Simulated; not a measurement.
# The cost of calculations on C4H4N2OSi

C4H4N2OSi (SMILES N#Cc1cnc([SiH3])o1) has 12 atoms, and is taken here as neutral and with spin multiplicity 1. A run at the CCSD(T)/def2-SVP level (136 basis functions) finished in 33 s, on 2 threads of an Intel Xeon Platinum 8259CL (Cascade Lake). Every run below took under a minute.

Neighbour distances include: Si–C 1.89 Å, C–O 1.36 to 1.37 Å, C–N 1.16 to 1.37 Å, C–C 1.37 to 1.42 Å. Single points, run with an electronic-structure code. Each run used 2 threads of an Intel Xeon Platinum 8259CL (Cascade Lake).

| Method | Basis | Energy (hartree) | Correlation energy (hartree) | Wall time | Notes |
| --- | --- | --- | --- | --- | --- |
| MP2 | def2-TZVPP (315 functions) | −627.93881 | −1.34767 | 18 s | 12 frozen orbitals |
| CCSD(T) | def2-SVP (136 functions) | −627.28176 | −1.18385 | 33 s | 12 frozen orbitals |

No cost ratio is given, since the runs differ in settings.

Another geometry was used too. Neighbour distances include: Si–C 1.88 Å, C–O 1.34 to 1.36 Å, C–N 1.15 to 1.35 Å, C–C 1.38 to 1.40 Å. Single point, run with an electronic-structure code. Settings: def2-SVP (136 functions); no search from other starts. r²SCAN-D4 took 3.0 s on 2 threads of an Intel Xeon Platinum 8259CL (Cascade Lake). Result: energy −628.44817 hartree, HOMO–LUMO gap 4.35 eV.

The CCSD(T)/def2-SVP run was launched with `dft run input.yaml --threads 2 --pin off --max-ram 5220MiB --events-out events.jsonl --progress --plain --runs-dir runs`.

Times are wall-clock times, each measured once on a shared host, where other jobs can slow it. The program was a development build of December 2026, and later builds may differ in speed. Unless noted, its times include a search for a lower state from other starts. The results hold for the settings shown, and need not be converged.
